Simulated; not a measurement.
# Timings for GePH6F: B3LYP and PBE0

GePH6F has 9 atoms, and is taken here as neutral and with spin multiplicity 1. A geometry optimisation at the PBE0-D4/def2-mTZVP level (95 basis functions) finished in 29 s, on 2 threads of an Arm Neoverse V2. Every run below took under a minute.

Neighbour distances at the start include: Ge–P 2.28 Å, Ge–F 1.75 Å, Ge–H 1.54 Å, P–H 1.42 to 1.43 Å. No bond of normal length joins GePH4F and H2, which come within 2.07 Å. Geometry optimisation, run with an electronic-structure code. Settings: def2-mTZVP (95 functions). PBE0-D4 took 29 s on 2 threads of an Arm Neoverse V2. Result: energy −2521.35424 hartree, dipole 2.80 D.

Neighbour distances at the start include: Ge–P 2.29 Å, Ge–F 1.76 Å, Ge–H 1.54 Å, P–H 1.43 Å. No bond of normal length joins GePH4F and H2, which come within 2.10 Å. Geometry optimisation, run with an electronic-structure code. Settings: def2-SVP (94 functions). B3LYP-D4 took 50 s on 2 threads of an Arm Neoverse V1. Result: energy −2521.43259 hartree, dipole 2.47 D.

The PBE0-D4/def2-mTZVP run was launched with `dft run input.yaml --threads 2 --pin off --max-ram 3072MiB --backend cpu --events-out ev --progress --plain --runs-dir out`.

Each time is the wall time of a single run on a shared host, where other jobs can slow it. The times of the program are those of a development build of December 2026. Unless noted, its times include a search for a lower state from other starts. The results hold for the settings shown, and need not be converged.
